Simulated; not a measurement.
ZrH2O at 10 levels of theory: results, times and hardware

ZrH2O has 4 atoms, and is taken here as neutral and with spin multiplicity 3, which need not be its ground state. A run at the RPA@PBE/def2-SVP level (55 basis functions) finished in 99 s, on 1 thread of an Arm Neoverse V1. Every run below took under five minutes.

Neighbour distances: Zr–O 2.32 Å, O–H 0.96 Å. Single points, computed with an electronic-structure code. Settings: def2-SVP (55 functions); unrestricted; core potential. Each one ran with 1 thread of an Arm Neoverse V1.

Method   Energy (hartree)  Correlation energy (hartree)  Wall time  Notes
LDA      −122.59205        –                             15 s
PBE      −123.19830        –                             63 s
r²SCAN   −123.25469        –                             76 s
HF       −122.40972        –                             7.5 s
B3LYP    −123.29641        –                             21 s
PBE0     −123.18006        –                             49 s
ωB97M-V  −123.16347        –                             2.6 min
B2PLYP   −123.04866        –                             26 s       5 frozen orbitals
MP2      −122.65128        −0.24156                      28 s       5 frozen orbitals
RPA@PBE  −122.80568        −0.42322                      99 s       5 frozen orbitals

No ratio to PBE is drawn for the higher levels, because of different settings or searches for a lower state. ⟨S²⟩ of the unrestricted determinant reaches 2.43, against 2.00 for a pure spin state.

The RPA@PBE run was launched with:
    dft run in.yaml --threads 1 --pin off --events-out ev --progress --plain --max-ram 2393MiB

Times are wall-clock times, each measured once on a host shared with other jobs, which makes it rough. The times of the program are those of a development build of December 2026. Unless noted, its times include a search for a lower state from other starts. Results belong to these settings; their convergence is not shown here.
